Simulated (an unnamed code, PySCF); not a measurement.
# How long does CCSD(T) take for C2H9NSi2?

C2H9NSi2 (SMILES N[SiH2]C=C[SiH3]) has 14 atoms, and is taken here as neutral and with spin multiplicity 1. A run at the CCSD(T)/def2-TZVPP level (303 basis functions) needed 14 min in the unnamed code, on 4 threads of an Arm Neoverse V2.

Neighbour distances include: Si–N 1.71 Å, Si–C 1.86 to 1.87 Å, C–C 1.34 Å, Si–H 1.49 Å. Single points, run with the unnamed code. Each one ran with 4 threads of an Arm Neoverse V2.

| Method | Basis | Energy (hartree) | Correlation energy (hartree) | HOMO–LUMO gap (eV) | Dipole (D) | Wall time | Notes |
| --- | --- | --- | --- | --- | --- | --- | --- |
| LDA | def2-TZVPP (303 functions) | −711.87983 | – | 4.25 | – | 1.5 s |  |
| revPBE-D4 | def2-TZVPP (303 functions) | −715.30411 | – | 4.32 | – | 2.5 s |  |
| B97M-V | def2-TZVPP (303 functions) | −715.28387 | – | 4.85 | – | 12 s |  |
| r²SCAN-D4 | def2-TZVPP (303 functions) | −715.30437 | – | 4.74 | 1.29 | 6.0 s | also forces |
| HF | pcseg-2 (284 functions) | −713.36484 | – | – | – | 1.2 s |  |
| HSE06-D4 | def2-TZVPP (303 functions) | −715.01281 | – | 5.86 | – | 4.4 s |  |
| PBE0-D4 | def2-TZVPP (303 functions) | −715.03486 | – | 6.64 | – | 4.2 s |  |
| r²SCANh-D4 | def2-TZVPP (303 functions) | −715.29569 | – | 5.62 | – | 7.0 s |  |
| B2PLYP | def2-TZVPP (303 functions) | −715.07654 | – | – | – | 6.0 s | 13 frozen orbitals |
| MP2 | def2-QZVPP (581 functions) | −714.24508 | −0.84308 | – | – | 28 s | 13 frozen orbitals |
| RPA@PBE | def2-TZVPP (303 functions) | −714.69401 | −1.38035 | – | – | 6.0 s | 13 frozen orbitals |
| CCSD(T) | def2-TZVPP (303 functions) | −714.26179 | −0.88444 | – | – | 14 min | 13 frozen orbitals |

On like hardware and at like settings, B2PLYP/def2-TZVPP took about 4.0 times as long as LDA/def2-TZVPP, RPA@PBE/def2-TZVPP about 4.0 times and CCSD(T)/def2-TZVPP about 540 times. No ratio to LDA/def2-TZVPP is drawn for r²SCAN-D4/def2-TZVPP or MP2/def2-QZVPP, since the runs differ in settings.

Another geometry was used too. Neighbour distances include: Si–N 1.72 Å, Si–C 1.88 Å, C–C 1.33 Å, Si–H 1.46 to 1.48 Å. NMR calculations, computed with PySCF 2.14.0 (with in-house routines). Settings: density fitting. Each run used 1 thread of an Arm Neoverse V1.

| Method | Basis | Mean C shielding (ppm) | Mean H shielding (ppm) | HOMO–LUMO gap (eV) | Notes |
| --- | --- | --- | --- | --- | --- |
| OPBE | pcseg-1 (123 functions) | 48.5 | 27.59 | 4.36 | continuum solvent, cyclohexane |
| X3LYP | pcSseg-1 (144 functions) | 27.3 | 27.77 | 6.45 |  |

The CCSD(T)/def2-TZVPP run was launched with `dft run in.yaml --threads 4 --pin off --events-out ev --progress --plain --max-ram 10444MiB`.

Each time is the wall time of a single run on a shared host, where other jobs can slow it. The times of the unnamed code are those of a development build of December 2026. Unless noted, its times include a search for a lower state from other starts. The results hold for the settings shown, and need not be converged.
